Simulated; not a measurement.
# What PBEsol and r²SCAN cost for RbPdI3

The system is a crystal of composition RbPdI3. A relaxation of cell and atoms at the r²SCAN+rVV10 level (5 atoms, 6×6×6 k mesh) needed 5.2 min, on 2 threads of an Arm Neoverse V2. Every run below took under ten minutes.

Starting cell: 5 atoms, space group R3m, edges of 10.909 Å, angles of 22.7°, 33.82 Å³ per atom. Relaxation of cell and atoms, computed with an electronic-structure code. Settings: plane waves to 500 eV with PAW; a 6×6×6 k mesh; no spin polarisation. r²SCAN+rVV10 took 5.2 min on 2 threads of an Arm Neoverse V2. Result: relaxed volume 34.79 Å³/atom, no gap.

Starting cell: 5 atoms, space group R3m, edges of 11.884 Å, angles of 23°, 45.03 Å³ per atom. Relaxation of cell and atoms, computed with an electronic-structure code. Settings: plane waves to 420 eV with PAW; a 6×6×6 k mesh; no spin polarisation. PBEsol took 2.7 min on 2 threads of an Arm Neoverse V2. Result: relaxed volume 33.82 Å³/atom, no gap.

The r²SCAN+rVV10 run was launched with `dft run input.yaml --threads 2 --pin off --max-ram 2211MiB --backend cpu --events-out ev --progress --plain --runs-dir out`.

Times are wall-clock times, each measured once on a host shared with other jobs, which makes it rough. The program was a development build of December 2026, and later builds may differ in speed. Results belong to these settings; their convergence is not shown here.
